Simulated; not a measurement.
# What HF and r²SCAN cost for CH6OSiSn

CH6OSiSn (SMILES C[Si](O)=[SnH2]) has 10 atoms, and is taken here as neutral and with spin multiplicity 1. A run at the r²SCAN-D4/def2-SVP level (102 basis functions) finished in 2.0 s, on 2 threads of an Arm Neoverse V2. Every run below took under ten seconds.

Neighbour distances include: Sn–Si 2.57 Å, Si–O 1.61 Å, Si–C 1.91 Å, Sn–H 1.80 to 1.82 Å. Single points, computed with an electronic-structure code. Hardware for each run: 2 threads of an Arm Neoverse V2.
- r²SCAN-D4 (def2-SVP, 102 functions; no search from other starts; core potential): 2.0 s; energy −620.52851 hartree
- HF (STO-3G, 52 functions): 0.38 s; energy −6363.56925 hartree

No ratio is drawn from the two times, since the runs differ in settings.

The r²SCAN-D4/def2-SVP run was launched with `dft run input.yaml --threads 2 --pin off --max-ram 4350MiB --events-out events.jsonl --progress --plain --runs-dir runs`.

Each time is the wall time of a single run on a host shared with other jobs, which makes it rough. The times of the program are those of a development build of December 2026. Unless noted, its times include a search for a lower state from other starts. Results belong to these settings; their convergence is not shown here.
